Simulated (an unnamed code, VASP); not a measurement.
# Timings for Si16Br4: PBEsol, HSE06 and more

The system is a slab of composition Si16Br4. A run at the HSE06 level (20 atoms, 4×3×1 k mesh) needed 55 min in VASP, on one NVIDIA H100 GPU and 4 MPI ranks on an AMD EPYC 7R13 (Zen 3).

Cell: 20 atoms, edges of 3.842, 5.433 and 28.945 Å, angles of 90°. Single points with forces and stress, run with VASP 6.6.1. Settings: plane waves to 400 eV with PAW (Br, Si); no spin polarisation.

| Method | k mesh | Gap (eV) | Largest force (eV/Å) | Wall time | Hardware | Notes |
| --- | --- | --- | --- | --- | --- | --- |
| PBEsol | 6×4×1 | 0.70 | 0.025 | 13 min | 1 MPI rank, Intel Xeon | also fields on a grid |
| HSE06 | 4×3×1 | 1.45 | 0.283 | 55 min | 1 × NVIDIA H100 + 4 MPI ranks, AMD EPYC 7R13 (Zen 3) | PRECFOCK = Fast |

No ratio is drawn from the two times, since the runs differ in hardware and settings. The time of HSE06 includes a first step with PBE, which took 44 s. A busy host probably lengthened the run of HSE06.

Another structure of this composition, at the start: 20 atoms, edges of 7.699, 3.849 and 27.712 Å, angles of 90°. Relaxation of the atoms, computed with the unnamed code. Further output: fields on a grid. Settings: plane waves to 500 eV with PAW (an earlier set); a 4×8×1 k mesh; no spin polarisation; r²SCAN. Result: gap 1.16 eV.

Each step of the HSE06 run was launched with `mpirun -np 4 vasp_std > vasp.out`.

Times are wall-clock times, each measured once on a shared host, where other jobs can slow it. Other jobs may have used the GPU too. Gaps lie between the cell's highest filled and lowest empty level on the k mesh. Results belong to these settings; their convergence is not shown here.
